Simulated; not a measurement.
# Timings for ZnSi2NH5S: LDA, CCSD(T) and more

ZnSi2NH5S has 10 atoms, and is taken here as neutral and with spin multiplicity 1. A run at the CCSD(T)/def2-TZVPP level (291 basis functions) took 4.7 min, on 4 threads of an Arm Neoverse V2.

Neighbour distances include: Zn–S 2.26 Å, Zn–Si 2.39 to 2.85 Å, Si–S 2.12 Å, Si–Si 2.41 Å. Single points, run with an electronic-structure code. Each run used 4 threads of an Arm Neoverse V2.

| Method | Basis | Energy (hartree) | Correlation energy (hartree) | HOMO–LUMO gap (eV) | Dipole (D) | Wall time | Notes |
| --- | --- | --- | --- | --- | --- | --- | --- |
| LDA | def2-TZVPP (291 functions) | −2807.42159 | – | 2.65 | – | 2.4 s |  |
| BLYP-D4 | def2-TZVPP (291 functions) | −2814.53816 | – | 2.60 | – | 4.4 s |  |
| B97M-V | def2-TZVPP (291 functions) | −2813.85026 | – | 2.79 | – | 15 s |  |
| r²SCAN-D4 | def2-TZVPP (291 functions) | −2814.34245 | – | 2.96 | 4.01 | 10 s | also forces |
| HSE06-D4 | def2-TZVPP (291 functions) | −2813.75184 | – | 3.44 | – | 8.0 s |  |
| LC-ωPBE | def2-TZVPP (291 functions) | −2813.88727 | – | 8.24 | – | 4.8 s |  |
| PBE0-D4 | def2-TZVPP (291 functions) | −2813.77702 | – | 4.17 | – | 8.0 s |  |
| PBE-QIDH | def2-TZVPP (291 functions) | −2813.25172 | – | – | – | 9.5 s | 25 frozen orbitals |
| MP2 | def2-QZVPP (517 functions) | −2811.96731 | −1.21907 | – | – | 67 s | 25 frozen orbitals |
| RPA@PBE | def2-TZVPP (291 functions) | −2812.29390 | −1.71732 | – | – | 8.0 s | 25 frozen orbitals |
| CCSD(T) | def2-TZVPP (291 functions) | −2811.85560 | −1.18031 | – | – | 4.7 min | 25 frozen orbitals |

At the same numerical settings on the same kind of machine, PBE-QIDH/def2-TZVPP took about 4.0 times as long as LDA/def2-TZVPP, RPA@PBE/def2-TZVPP about 3.3 times and CCSD(T)/def2-TZVPP about 120 times. No ratio to LDA/def2-TZVPP is drawn for r²SCAN-D4/def2-TZVPP or MP2/def2-QZVPP, since the runs differ in settings.

The CCSD(T)/def2-TZVPP run was launched with `dft run in.yaml --threads 4 --pin off --events-out ev --progress --plain --max-ram 10444MiB`.

Times are wall-clock times, each measured once on a shared host, where other jobs can slow it. The times of the program are those of a development build of December 2026. Unless noted, its times include a search for a lower state from other starts. The results hold for the settings shown, and need not be converged.
